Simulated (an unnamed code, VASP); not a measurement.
# SrMgH4: results and run times by method

The system is a crystal of composition SrMgH4. A relaxation of cell and atoms at the r²SCAN+rVV10 level (12 atoms, 6×6×4 k mesh) finished in 2.1 min in the unnamed code, on 4 threads of an Arm Neoverse V1.

Starting cell: 12 atoms, space group Cmc2_1, edges of 6.925, 6.925 and 5.527 Å, angles of 90°, 90° and 147°, 12.04 Å³ per atom. Relaxation of cell and atoms, run with the unnamed code. Further output: fields on a grid. Settings: plane waves to 500 eV with PAW; a 6×6×4 k mesh; no spin polarisation. r²SCAN+rVV10 took 2.1 min on 4 threads of an Arm Neoverse V1. Result: relaxed volume 12.24 Å³/atom, gap 3.14 eV.

The cell is the same as at the start above. Single point with forces and stress, run with VASP 6.6.1. Settings: plane waves to 600 eV with PAW (H, Mg, Sr_sv); a 6×6×4 k mesh; no spin polarisation. PBEsol result: gap 2.37 eV, pressure 0.1 GPa, largest force 0.010 eV/Å.

The r²SCAN+rVV10 run was launched with `dft run input.yaml --threads 4 --pin off --max-ram 4608MiB --backend cpu --events-out ev --progress --plain --runs-dir out`.

Each time is the wall time of a single run on a host shared with other jobs, which makes it rough. The times of the unnamed code are those of a development build of December 2026. Gaps are read on the k mesh, which can miss the band edges. The results hold for the settings shown, and need not be converged.
